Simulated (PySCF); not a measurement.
# C5H9BO2 at 2 levels of theory: results, times and hardware

C5H9BO2 (SMILES C=C=CB(OC)OC) has 17 atoms, and is taken here as neutral and with spin multiplicity 1. An NMR calculation at the PBE0/pcSseg-1 level (181 basis functions) needed 20 s in PySCF, on 1 thread of an Arm Neoverse V2. Every run below took under a minute.

Neighbour distances include: C–O 1.40 to 1.41 Å, B–O 1.35 to 1.37 Å, C–C 1.29 to 1.30 Å, B–C 1.57 Å. NMR calculations with field gradients, computed with PySCF 2.14.0 (with in-house routines). Settings: pcSseg-1 (181 functions); density fitting. Each one ran with 1 thread of an Arm Neoverse V2.

| Method | Mean C shielding (ppm) | Mean H shielding (ppm) | HOMO–LUMO gap (eV) | Wall time |
| --- | --- | --- | --- | --- |
| LC-ωPBE | 90.6 | 27.60 | 11.94 | 33 s |
| PBE0 | 88.9 | 27.51 | 6.94 | 20 s |

No cost ratio is given, since the runs differ in settings.

Times are wall-clock times, each measured once on a shared host, where other jobs can slow it. Results belong to these settings; their convergence is not shown here.
